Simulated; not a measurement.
# C2H4ClI: results and run times by method

C2H4ClI has 8 atoms, and is taken here as neutral and with spin multiplicity 1. A run at the CCSD(T)/def2-TZVPP level (210 basis functions) took 32 s, on 4 threads of an Intel Xeon 6975P-C (Granite Rapids). Every run below took under a minute.

Neighbour distances: C–Cl 1.73 Å, C–C 1.39 Å, I–H 2.10 Å, C–H 1.08 to 1.27 Å. The geometry comes from a search for a transition state. Single points, computed with an electronic-structure code. Settings: core potential. Each one ran with 4 threads of an Intel Xeon 6975P-C (Granite Rapids).

| Method | Basis | Energy (hartree) | Correlation energy (hartree) | HOMO–LUMO gap (eV) | Wall time | Notes |
| --- | --- | --- | --- | --- | --- | --- |
| BLYP-D4 | def2-TZVPP (210 functions) | −836.40344 | – | – | 1.2 s |  |
| PBE-D4 | def2-TZVPP (210 functions) | −836.18692 | – | – | 1.2 s |  |
| B97M-V | def2-TZVPP (210 functions) | −836.34564 | – | – | 3.3 s |  |
| r²SCAN-D4 | def2-TZVPP (210 functions) | −836.52143 | – | – | 2.0 s |  |
| B3LYP-D4 | def2-TZVPP (210 functions) | −836.60721 | – | – | 1.2 s |  |
| PBE0-D4 | def2-TZVPP (210 functions) | −836.24954 | – | 2.84 | 1.4 s |  |
| ωB97M-V | def2-TZVPP (210 functions) | −836.38647 | – | – | 3.8 s |  |
| B2PLYP | def2-TZVPP (210 functions) | −836.10412 | – | – | 3.0 s | 11 frozen orbitals |
| MP2 | def2-QZVPP (386 functions) | −835.42343 | −1.24972 | – | 9.5 s | 11 frozen orbitals |
| RPA@PBE | def2-TZVPP (210 functions) | −835.63236 | −1.53331 | – | 4.0 s | 11 frozen orbitals |
| CCSD(T) | def2-TZVPP (210 functions) | −835.23907 | −1.08291 | – | 32 s | 11 frozen orbitals |

On like hardware and at like settings, B2PLYP/def2-TZVPP took about 2.4 times as long as PBE-D4/def2-TZVPP, RPA@PBE/def2-TZVPP about 3.2 times and CCSD(T)/def2-TZVPP about 25 times. No ratio to PBE-D4/def2-TZVPP is drawn for MP2/def2-QZVPP, since the runs differ in settings.

The CCSD(T)/def2-TZVPP run was launched with `dft run in.yaml --threads 4 --pin off --events-out ev --progress --plain --max-ram 9574MiB`.

Each time is the wall time of a single run on a host shared with other jobs, which makes it rough. The program was a development build of December 2026, and later builds may differ in speed. Unless noted, its times include a search for a lower state from other starts. The results hold for the settings shown, and need not be converged.
